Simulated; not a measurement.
# Timings for ScAl31N32: PBEsol and HSE06

The system is a supercell of composition ScAl31N32 with a charge of −1 per cell. A run at the HSE06 level (64 atoms, 1×1×1 shifted k mesh) needed 3.7 min, on 7 threads of an Arm Neoverse V2.

Cell: 64 atoms, edges of 8.755 Å, angles of 90°, 10.49 Å³ per atom. Single point with forces, populations and analysis of states, computed with an electronic-structure code. Settings: plane waves to 420 eV with PAW; a 1×1×1 shifted k mesh; spin-polarised; symmetry off. HSE06 took 3.7 min on 7 threads of an Arm Neoverse V2. Result: gap 0.59 eV, largest force 0.267 eV/Å, net moment 1.00 μB.

At one k point in this cell, the results of HSE06 may be off.

Starting cell: 64 atoms, edges of 8.755 Å, angles of 90°, 10.49 Å³ per atom. Its atoms' positions may differ from those above. Relaxation of the atoms, run with an electronic-structure code. Further output: populations. Settings: plane waves to 420 eV with PAW; a 1×1×1 shifted k mesh; spin-polarised; symmetry off. PBEsol took 56 s on 7 threads of an Arm Neoverse V2. Result: gap 0.18 eV, net moment 1.00 μB.

The HSE06 run was launched with `dft run in.yaml --threads 7 --pin off --max-ram 13300MiB --runs-dir r --events-out ev --progress --plain`.

Times are wall-clock times, each measured once on a host shared with other jobs, which makes it rough. The program was a development build of December 2026, and later builds may differ in speed. With spin, its times can include a search for a lower state. Gaps lie between the cell's highest filled and lowest empty level on the k mesh. The 1×1×1 mesh is coarse, and a denser one would cost more. The results hold for the settings shown, and need not be converged.
